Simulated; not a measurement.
# MnCl2 at 2 levels of theory: results, times and hardware

The system is a crystal of composition MnCl2. A run at the r²SCAN+U level (6 atoms, 5×5×5 k mesh) needed 17 s, on 2 threads of an Arm Neoverse V1.

Cell: 6 atoms, space group Fm-3m, edges of 7.750 Å, angles of 33.6°, 21.11 Å³ per atom. Single points with forces and stress, run with an electronic-structure code. Settings: a 5×5×5 k mesh; spin-polarised. Hardware for each run: 2 threads of an Arm Neoverse V1.
- PBEsol (plane waves to 420 eV with PAW): 9.7 s; gap 2.25 eV, pressure −2.4 GPa
- r²SCAN+U (plane waves to 500 eV with PAW; U = 6 eV on Mn): 17 s; gap 4.01 eV, pressure 2.8 GPa

No ratio is drawn from the two times, since the runs differ in settings.

The r²SCAN+U run was launched with `dft run input.yaml --threads 2 --pin off --max-ram 5632MiB --backend cpu --events-out ev --progress --plain --runs-dir out`.

Each time is the wall time of a single run on a host shared with other jobs, which makes it rough. The program was a development build of December 2026, and later builds may differ in speed. With spin, its times can include a search for a lower state. Gaps are read on the k mesh, which can miss the band edges. Some runs may not have reached the lowest state. Results belong to these settings; their convergence is not shown here.
